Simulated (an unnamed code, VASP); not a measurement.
# Timings for TiSi62: PBEsol and r²SCAN

The system is a supercell of composition TiSi62 with a charge of −1 per cell. A run at the r²SCAN level (63 atoms, 1×1×1 shifted k mesh) needed 9.6 min in VASP, with 4 MPI ranks on an Intel Xeon 6975P-C (Granite Rapids).

Cell: 63 atoms, edges of 10.866 Å, angles of 90°, 20.36 Å³ per atom. Single points with forces, stress and populations, computed with VASP 6.6.1. Settings: a 1×1×1 shifted k mesh; spin-polarised; symmetry off.
- PBEsol (plane waves to 400 eV with PAW (Si, Ti_sv); also fields on a grid): 12 min with 1 MPI rank on an AMD EPYC (Zen 5); largest force 0.069 eV/Å
- r²SCAN (plane waves to 440 eV with PAW (Si, Ti_sv)): 9.6 min with 4 MPI ranks on an Intel Xeon 6975P-C (Granite Rapids); largest force 0.330 eV/Å

No cost ratio is given, since the runs differ in hardware and settings. The time of r²SCAN includes a first step with PBE, which took 3.7 min.

The cell is the same as above. Single point with forces, populations and analysis of states, computed with the unnamed code. Settings: plane waves to 500 eV with PAW; a 1×1×1 shifted k mesh; spin-polarised; symmetry off. r²SCAN result: gap 0.19 eV, largest force 0.308 eV/Å, net moment 1.00 μB.

Each step of the r²SCAN (VASP) run was launched with `mpirun -np 4 vasp_std > vasp.out`.

Times are wall-clock times, each measured once on a shared host, where other jobs can slow it. Gaps lie between the cell's highest filled and lowest empty level on the k mesh. The results hold for the settings shown, and need not be converged.
